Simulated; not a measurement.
# Ta24O59: results and run times by method

The system is a supercell of composition Ta24O59 with a charge of +1 per cell. A run at the HSE06 level (83 atoms, 1×1×1 k mesh) finished in 7.6 min, on 8 threads of an Arm Neoverse V2, building on an earlier run. Every run below took under ten minutes.

Cell: 83 atoms, edges of 13.272, 13.272 and 10.709 Å, angles of 90°, 90° and 50.9°, 17.63 Å³ per atom. Single points with forces, computed with an electronic-structure code. Settings: a 1×1×1 k mesh; spin-polarised; total moment held.

| Method | Basis | Gap (eV) | Largest force (eV/Å) | Net moment (μB) | Wall time | Hardware | Notes |
| --- | --- | --- | --- | --- | --- | --- | --- |
| PBEsol | PAW (an earlier set), 420 eV | 0.93 | 0.032 | 1.00 | 2.9 s | 1 × NVIDIA H100 + 4 threads, AMD EPYC 7R13 (Zen 3) | started from an earlier run |
| r²SCAN | PAW (an earlier set), 500 eV | 1.42 | 0.145 | 1.00 | 5.8 s | 1 × NVIDIA H100 + 4 threads, AMD EPYC 7R13 (Zen 3) |  |
| HSE06 | PAW (an earlier set), 420 eV | 1.93 | 0.290 | 1.00 | 7.6 min | 8 threads, Arm Neoverse V2 | started from an earlier run; also populations, field gradients and analysis of states |
| HSE06 | PAW (an earlier set), 420 eV | 1.93 | 0.290 | 1.00 | 78 s | 1 × NVIDIA H100 + 4 threads, AMD EPYC 7R13 (Zen 3) | started from an earlier run; also populations, field gradients and analysis of states |

No ratio to PBEsol is drawn for r²SCAN, HSE06 (CPU) or HSE06 (GPU), since the runs differ in hardware or settings. From PBEsol to HSE06 (CPU) the gap goes from 0.93 to 1.93 eV.

The HSE06 (CPU) run was launched with `dft run input.yaml --threads 8 --pin off --max-ram 19783MiB --backend cpu --events-out ev --progress --plain --runs-dir out`.

Times are wall-clock times, each measured once on a host shared with other jobs, which makes it rough. Other jobs may have used the GPU too. The times of the program are those of a development build of December 2026. With spin, its times can include a search for a lower state. Gaps lie between the cell's highest filled and lowest empty level on the k mesh. Results belong to these settings; their convergence is not shown here.
